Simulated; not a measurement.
# CH5GaSe: results and run times by method

CH5GaSe (SMILES [CH3][GaH][SeH]) has 8 atoms, and is taken here as neutral and with spin multiplicity 3, which need not be its ground state. A run at the revPBE0-D3(BJ)-ATM/def2-TZVPD level (193 basis functions) finished in 9.5 s, on 4 threads of an Intel Xeon 6975P-C (Granite Rapids). Every run below took under ten seconds.

Neighbour distances include: Ga–Se 2.33 Å, Ga–C 1.96 Å, Se–H 1.47 Å, Ga–H 1.57 Å. Single points with forces, run with an electronic-structure code. Settings: unrestricted. Hardware for each run: 4 threads of an Intel Xeon 6975P-C (Granite Rapids).
- revPBE-D3(BJ)-ATM (cc-pVDZ, 93 functions): 2.4 s; energy −4366.98891 hartree, dipole 2.93 D
- revPBE0-D3(BJ)-ATM (def2-TZVPD, 193 functions): 9.5 s; energy −4367.10425 hartree, dipole 4.42 D

No cost ratio is given, since the runs differ in settings.

The revPBE0-D3(BJ)-ATM/def2-TZVPD run was launched with `dft run in.yaml --threads 4 --pin off --events-out ev --progress --plain --max-ram 10444MiB`.

Each time is the wall time of a single run on a host shared with other jobs, which makes it rough. The program was a development build of December 2026, and later builds may differ in speed. Unless noted, its times include a search for a lower state from other starts. Results belong to these settings; their convergence is not shown here.
